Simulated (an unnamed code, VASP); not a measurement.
# ZnH6Se2O8: results and run times by method

The system is a periodic cell of composition ZnH6Se2O8. A run at the r²SCAN level (34 atoms, 4×4×4 k mesh) took 12 min in VASP, on one NVIDIA H100 GPU and 4 MPI ranks on an AMD EPYC 7R13 (Zen 3).

Starting cell: 34 atoms, space group P2_1/c, edges of 7.155, 6.888 and 8.434 Å, angles of 90°, 118.6° and 90°, 10.73 Å³ per atom. Relaxation of the atoms, computed with the unnamed code. Further output: populations and field gradients. Settings: plane waves to 420 eV with PAW; a 4×4×4 k mesh; no spin polarisation; PBE. Result: gap 4.26 eV.

Cell: 34 atoms, space group P2_1/c, edges of 7.155, 6.888 and 8.434 Å, angles of 90°, 118.6° and 90°, 10.73 Å³ per atom. Single point with forces, stress and field gradients, computed with VASP 6.6.1. Settings: plane waves to 580 eV with PAW (H, O, Se, Zn); a 4×4×4 k mesh; no spin polarisation. r²SCAN took 12 min on one NVIDIA H100 GPU and 4 MPI ranks on an AMD EPYC 7R13 (Zen 3). Result: gap 4.62 eV, pressure −2.6 GPa, largest force 0.498 eV/Å.

The time of r²SCAN includes a first step with PBE, which took 5.2 min. A busy host probably lengthened the run of r²SCAN.

Each step of the r²SCAN run was launched with `mpirun -np 4 vasp_std > vasp.out`.

Times are wall-clock times, each measured once on a host shared with other jobs, which makes it rough. Other jobs may have used the GPU too. Gaps are read on the k mesh, which can miss the band edges. Results belong to these settings; their convergence is not shown here.
